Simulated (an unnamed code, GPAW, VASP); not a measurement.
# What PBE and G₀W₀@PBE cost for SnO

The system is a crystal of composition SnO. A run at the G₀W₀@PBE level (4 atoms, 4×4×4 k mesh) needed 19 s in the unnamed code, on one NVIDIA H100 GPU and 2 threads of an AMD EPYC 7R13 (Zen 3).

Cell: 4 atoms, space group P4/nmm, edges of 3.814, 3.814 and 4.887 Å, angles of 90°, 17.77 Å³ per atom. Single points, run with the unnamed code. Settings: no spin polarisation.

| Method | Basis | k mesh | Gap (eV) | Pressure (GPa) | Largest force (eV/Å) | Wall time | Hardware | Notes |
| --- | --- | --- | --- | --- | --- | --- | --- | --- |
| PBE | PAW, 420 eV | 4×4×3 | 0.15 | 3.6 | 0.406 | 3.6 s | 2 threads, Intel Xeon Platinum 8259CL (Cascade Lake) | also forces, stress and bands on a path |
| r²SCAN | PAW, 500 eV | 4×4×3 | 0.28 | −0.4 | 0.115 | 0.91 s | 2 threads, AMD EPYC 9R45 (Zen 5) | also forces, stress and fields on a grid |
| HF | PAW, 420 eV | 4×4×3 | 4.97 | −0.8 | 1.135 | 86 s | 2 threads, Intel Xeon 6975P-C (Granite Rapids) | also forces, stress and bands on a path |
| HSE06 | PAW, 420 eV | 4×4×3 | 0.52 | −0.8 | 0.255 | 85 s | 2 threads, Intel Xeon 6975P-C (Granite Rapids) | also forces, stress and bands on a path |
| HSE06 | PAW, 420 eV | 6×6×4 | 0.52 | −0.9 | 0.262 | 71 s | 1 × NVIDIA H100 + 2 threads, AMD EPYC 7R13 (Zen 3) | also forces, stress and bands on a path |
| PBE0 | PAW, 420 eV | 4×4×3 | 1.15 | −0.8 | 0.269 | 74 s | 2 threads, Intel Xeon 6975P-C (Granite Rapids) | also forces, stress and bands on a path |
| PBEsol0 | PAW, 420 eV | 4×4×3 | 1.14 | −3.7 | 0.487 | 76 s | 2 threads, Intel Xeon 6975P-C (Granite Rapids) | also forces, stress and bands on a path |
| G₀W₀@HSE06 | PAW, 420 eV | 4×4×4 | 0.67 | – | – | 47 s | 1 × NVIDIA H100 + 2 threads, AMD EPYC 7R13 (Zen 3) | 212 empty bands; screening to 120 eV; contour deformation |
| G₀W₀@PBE | PAW, 420 eV | 4×4×4 | 0.61 | – | – | 19 s | 1 × NVIDIA H100 + 2 threads, AMD EPYC 7R13 (Zen 3) | 526 empty bands; screening to 220 eV; contour deformation |

With matching settings and hardware, PBE0 took about 0.86 times as long as HF. A ratio under one can come from fewer iterations or a quieter host. No ratio to HF is drawn for HSE06 (GPU), G₀W₀@HSE06 or G₀W₀@PBE, since the runs differ in hardware and settings. From PBE to HSE06 (CPU) the gap goes from 0.15 to 0.52 eV. The 0.67 eV of G₀W₀@HSE06 is a quasiparticle gap; its starting point has 0.52 eV.

The starting cell is the same as above. Relaxations of cell and atoms, run with the unnamed code. Settings: no spin polarisation.

| Method | Basis | k mesh | Relaxed volume (Å³/atom) | Gap (eV) | Wall time | Hardware | Notes |
| --- | --- | --- | --- | --- | --- | --- | --- |
| PBE-D3(BJ) | PAW, 420 eV | 6×6×6 | 17.52 | none | 13 s | 2 threads, AMD EPYC 7R13 (Zen 3) | also fields on a grid |
| r²SCAN-D4 | PAW, 500 eV | 7×7×6 | 17.36 | 0.36 | 13 s | 2 threads, Intel Xeon Platinum 8581C (Emerald Rapids) | also fields on a grid |
| HSE06 | PAW, 420 eV | 4×4×4 | 18.18 | 0.78 | 98 s | 1 × NVIDIA H100 + 2 threads, AMD EPYC 7R13 (Zen 3) |  |

No ratio to PBE-D3(BJ) is drawn for r²SCAN-D4 or HSE06, since the runs differ in hardware and settings.

The cell is the same as at the start above. Single points, run with VASP 6.6.1. Settings: no spin polarisation.

| Method | Basis | k mesh | Gap (eV) | Pressure (GPa) | Largest force (eV/Å) | Hardware | Notes |
| --- | --- | --- | --- | --- | --- | --- | --- |
| PBE | PAW (O, Sn_d), 520 eV | 8×8×6 | 0.16 | 3.8 | 0.455 | 1 MPI rank, Intel Xeon Platinum 8375C (Ice Lake) | also forces, stress and bands on a path |
| r²SCAN | PAW (O, Sn_d), 520 eV | 8×8×6 | 0.29 | 0.1 | 0.015 | 1 MPI rank, Intel Xeon Platinum 8375C (Ice Lake) | also forces, stress and bands on a path |
| HF | PAW (O, Sn_d), 520 eV | 4×4×3 | 5.10 | −0.6 | 0.929 | 1 MPI rank, Intel Xeon Platinum 8488C (Sapphire Rapids) | also forces and stress |
| HSE06 | PAW (O, Sn_d), 520 eV | 4×4×3 | 0.53 | −0.5 | 0.146 | 1 × NVIDIA H100 + 1 MPI rank, Intel Xeon Platinum 8481C (Sapphire Rapids) | also forces, stress and fields on a grid |
| G₀W₀@PBE | PAW (O_GW, Sn_d_GW), 500 eV | 4×4×2 | 0.49 | – | – | 4 MPI ranks, Intel Xeon 6975P-C (Granite Rapids) | 316 bands; screening to 150 eV; PRECFOCK = Fast |
| evGW₀@PBE | PAW (O_GW, Sn_d_GW), 500 eV | 4×4×2 | 0.57 | – | – | 4 MPI ranks, Intel Xeon 6975P-C (Granite Rapids) | 316 bands; screening to 150 eV; 4 iterations; PRECFOCK = Fast |

From PBE to r²SCAN the gap goes from 0.16 to 0.29 eV. The 0.49 eV of G₀W₀@PBE is a quasiparticle gap; its starting point has 0.15 eV.

The cell is the same as above. Single points, run with GPAW 26.7.0. Settings: no spin polarisation.

| Method | Basis | k mesh | Gap (eV) | Largest force (eV/Å) | Hardware | Notes |
| --- | --- | --- | --- | --- | --- | --- |
| PBE | PAW, 600 eV | 6×6×5 | 0.15 | 0.322 | 1 thread, Intel Xeon at 2.5 GHz (Skylake/Cascade Lake) | also forces and stress |
| r²SCAN | PAW, 650 eV | 6×6×5 | 0.28 | 0.104 | 1 thread, Arm Neoverse V2 | also forces and stress |
| G₀W₀@PBE | PAW, 600 eV | 4×4×2 | 0.23 | – | 1 thread, Intel Xeon at 2.5 GHz (Skylake/Cascade Lake) | screening to 80 eV, extrapolated; plasmon pole |

No ratio to PBE is drawn for r²SCAN or G₀W₀@PBE, since the runs differ in hardware or settings. The 0.23 eV of G₀W₀@PBE is a quasiparticle gap; its starting point has 0.15 eV.

The G₀W₀@PBE (GPAW) run was launched with `OMP_NUM_THREADS=1 python run.py`.

Times are wall-clock times, each measured once on a shared host, where other jobs can slow it. Other jobs may have used the GPU too. The times of the unnamed code are those of a development build of December 2026. Gaps are read on the k mesh, which can miss the band edges. Results belong to these settings; their convergence is not shown here.
